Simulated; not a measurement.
# What r²SCAN and CCSD(T) cost for C6H8Si

C6H8Si (SMILES C=CC1=CC=C[SiH2]1) has 15 atoms, and is taken here as neutral and with spin multiplicity 1. A run at the CCSD(T)/def2-SVP level (142 basis functions) finished in 90 s, on 2 threads of an AMD EPYC (Zen 3). Every run below took under five minutes.

Neighbour distances: Si–C 1.87 to 1.89 Å, C–C 1.34 to 1.47 Å, Si–H 1.50 Å, C–H 1.09 to 1.10 Å. Single points, run with an electronic-structure code. Each one ran with 2 threads of an AMD EPYC (Zen 3).

| Method | Basis | Energy (hartree) | Correlation energy (hartree) | Wall time | Notes |
| --- | --- | --- | --- | --- | --- |
| MP2 | def2-TZVPP (340 functions) | −521.90894 | −1.07019 | 42 s | 11 frozen orbitals |
| CCSD(T) | def2-SVP (142 functions) | −521.46794 | −0.98534 | 90 s | 11 frozen orbitals |

No cost ratio is given, since the runs differ in settings.

Another geometry was used too. Neighbour distances: Si–C 1.88 to 1.90 Å, C–C 1.33 to 1.45 Å, Si–H 1.46 Å, C–H 1.08 to 1.09 Å. Single point, run with an electronic-structure code. Settings: def2-SVP (142 functions); no search from other starts. r²SCAN-D4 took 6.6 s on 2 threads of an AMD EPYC (Zen 3). Result: energy −522.45542 hartree, HOMO–LUMO gap 2.84 eV.

The CCSD(T)/def2-SVP run was launched with `dft run input.yaml --threads 2 --pin off --max-ram 5220MiB --events-out events.jsonl --progress --plain --runs-dir runs`.

Each time is the wall time of a single run on a host shared with other jobs, which makes it rough. The times of the program are those of a development build of December 2026. Unless noted, its times include a search for a lower state from other starts. The results hold for the settings shown, and need not be converged.
